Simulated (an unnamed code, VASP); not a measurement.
# Al48O70: results and run times by method

The system is a supercell of composition Al48O70. A run at the HSE06 level (118 atoms, 1×1×1 shifted k mesh) took 22 s in the unnamed code, on one NVIDIA GB200 GPU and 8 threads of an Arm Neoverse V2.

Cell: 118 atoms, edges of 9.548, 9.548 and 13.014 Å, angles of 90°, 90° and 120°, 8.71 Å³ per atom. Single point with forces, populations and analysis of states, run with the unnamed code. Settings: plane waves to 420 eV with PAW; a 1×1×1 shifted k mesh; no spin polarisation; symmetry off. HSE06 took 22 s on one NVIDIA GB200 GPU and 8 threads of an Arm Neoverse V2. Result: gap 4.31 eV, largest force 0.189 eV/Å.

The cell is the same as above. Single point with forces and stress, run with VASP 6.6.1. Settings: plane waves to 520 eV with PAW (Al, O); a 1×1×1 shifted k mesh; no spin polarisation; symmetry off; PBEsol with 1 MPI rank on an Intel Xeon Platinum 8488C (Sapphire Rapids). Result: gap 3.36 eV, pressure −0.4 GPa, largest force 0.019 eV/Å.

The HSE06 run was launched with `dft run in.yaml --threads 8 --pin off --max-ram 118750MiB --runs-dir r --events-out ev --progress --plain --backend cuda --devices 0, --max-vram 170GiB`.

Each time is the wall time of a single run on a host shared with other jobs, which makes it rough. Other jobs may have used the GPU too. The unnamed code was a development build of December 2026, and later builds may differ in speed. Gaps lie between the cell's highest filled and lowest empty level on the k mesh. The 1×1×1 mesh is coarse, and a denser one would cost more. The results hold for the settings shown, and need not be converged.
